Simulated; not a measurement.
# ZrAlN3H8O3 at 10 levels of theory: results, times and hardware

ZrAlN3H8O3 has 16 atoms, and is taken here as neutral and with spin multiplicity 1. A run at the CCSD(T)/def2-TZVP level (300 basis functions) finished in 2.5 min, on 8 threads of an Intel Xeon 6975P-C (Granite Rapids). Every run below took under five minutes.

Neighbour distances include: Zr–Al 2.89 Å, Zr–O 1.87 Å, Zr–N 2.04 to 2.23 Å, Al–O 1.72 to 1.81 Å. Single points, run with an electronic-structure code. Settings: core potential. Each run used 8 threads of an Intel Xeon 6975P-C (Granite Rapids).

| Method | Basis | Energy (hartree) | Dipole (D) | Wall time | Notes |
| --- | --- | --- | --- | --- | --- |
| LDA | def2-TZVPP | −680.69134 | 4.16 | 1.7 s | also forces |
| PBE-D4 | def2-TZVPP | −684.27243 | 4.15 | 2.4 s | also forces |
| B97M-V | def2-TZVPP | −684.67302 | 4.24 | 6.6 s | also forces |
| r²SCAN-D4 | def2-TZVPP | −684.62887 | 4.24 | 3.8 s | also forces |
| B3LYP-D4 | def2-TZVPP | −684.88865 | 4.28 | 4.7 s | also forces |
| PBE0-D4 | def2-TZVPP | −684.26841 | 4.31 | 4.8 s | also forces |
| ωB97M-V | def2-TZVPP | −684.59486 | 4.34 | 9.1 s | also forces |
| PBE-QIDH | def2-TZVPP | −684.06736 | – | 6.1 s |  |
| MP2 | def2-TZVPP | −683.44257 | – | 4.3 s |  |
| CCSD(T) | def2-TZVP (300 functions) | −683.45151 | – | 2.5 min |  |

At the same numerical settings on the same kind of machine, r²SCAN-D4/def2-TZVPP took about 1.5 times as long as PBE-D4/def2-TZVPP, and ωB97M-V/def2-TZVPP about 3.7 times. No ratio to PBE-D4/def2-TZVPP is drawn for PBE-QIDH/def2-TZVPP, MP2/def2-TZVPP or CCSD(T)/def2-TZVP, since the runs differ in settings.

The CCSD(T)/def2-TZVP run was launched with `dft run input.yaml --threads 8 --pin off --max-ram 18432MiB --backend cpu --events-out ev --progress --plain --runs-dir out`.

Times are wall-clock times, each measured once on a shared host, where other jobs can slow it. The program was a development build of December 2026, and later builds may differ in speed. Unless noted, its times include a search for a lower state from other starts. The results hold for the settings shown, and need not be converged.
